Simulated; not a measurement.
# C4H4F2OSi: results and run times by method

C4H4F2OSi (SMILES O=C1CC=C1[SiH](F)F) has 12 atoms, and is taken here as neutral and with spin multiplicity 1. A run at the CCSD(T)/def2-SVP level (136 basis functions) took 23 s, on 4 threads of an Arm Neoverse V2. Every run below took under a minute.

Neighbour distances include: Si–F 1.61 Å, Si–C 1.85 Å, C–O 1.20 Å, C–C 1.36 to 1.56 Å. Single points, computed with an electronic-structure code. Each run used 4 threads of an Arm Neoverse V2.

| Method | Basis | Energy (hartree) | Correlation energy (hartree) | Wall time | Notes |
| --- | --- | --- | --- | --- | --- |
| MP2 | def2-TZVPP (315 functions) | −718.21692 | −1.45907 | 8.1 s | 12 frozen orbitals |
| CCSD(T) | def2-SVP (136 functions) | −717.35126 | −1.22747 | 23 s | 12 frozen orbitals |

No ratio is drawn from the two times, since the runs differ in settings.

Another geometry was used too. Neighbour distances include: Si–F 1.60 Å, Si–C 1.87 Å, C–O 1.19 Å, C–C 1.35 to 1.54 Å. Single point, computed with an electronic-structure code. Settings: def2-SVP (136 functions); no search from other starts. r²SCAN-D4 took 1.4 s on 4 threads of an Arm Neoverse V2. Result: energy −718.64654 hartree.

The CCSD(T)/def2-SVP run was launched with `dft run input.yaml --threads 4 --pin off --max-ram 7830MiB --events-out events.jsonl --progress --plain --runs-dir runs`.

Times are wall-clock times, each measured once on a host shared with other jobs, which makes it rough. The times of the program are those of a development build of December 2026. Unless noted, its times include a search for a lower state from other starts. The results hold for the settings shown, and need not be converged.
